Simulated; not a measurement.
# What HF and r²SCAN cost for In2NH4O

In2NH4O (SMILES [NH2]1->[In][OH]->[InH]1) has 8 atoms, and is taken here as neutral and with spin multiplicity 2. A run at the r²SCAN-D4/def2-SVP level (100 basis functions) needed 3.9 s, on 2 threads of an Intel Xeon Platinum 8488C (Sapphire Rapids).

Neighbour distances include: In–O 2.28 to 2.33 Å, In–N 2.43 to 2.48 Å, In–H 2.15 Å, O–H 0.96 Å. Single points, computed with an electronic-structure code. Settings: unrestricted. Each run used 2 threads of an Intel Xeon Platinum 8488C (Sapphire Rapids).

| Method | Basis | Energy (hartree) | Wall time | Notes |
| --- | --- | --- | --- | --- |
| r²SCAN-D4 | def2-SVP (100 functions) | −512.65048 | 3.9 s | no search from other starts; core potential |
| HF | STO-3G (68 functions) | −11495.60954 | 8.1 s |  |

No ratio is drawn from the two times, since the runs differ in settings.

The r²SCAN-D4/def2-SVP run was launched with `dft run input.yaml --threads 2 --pin off --max-ram 4350MiB --events-out events.jsonl --progress --plain --runs-dir runs`.

Each time is the wall time of a single run on a host shared with other jobs, which makes it rough. The program was a development build of December 2026, and later builds may differ in speed. Unless noted, its times include a search for a lower state from other starts. The results hold for the settings shown, and need not be converged.
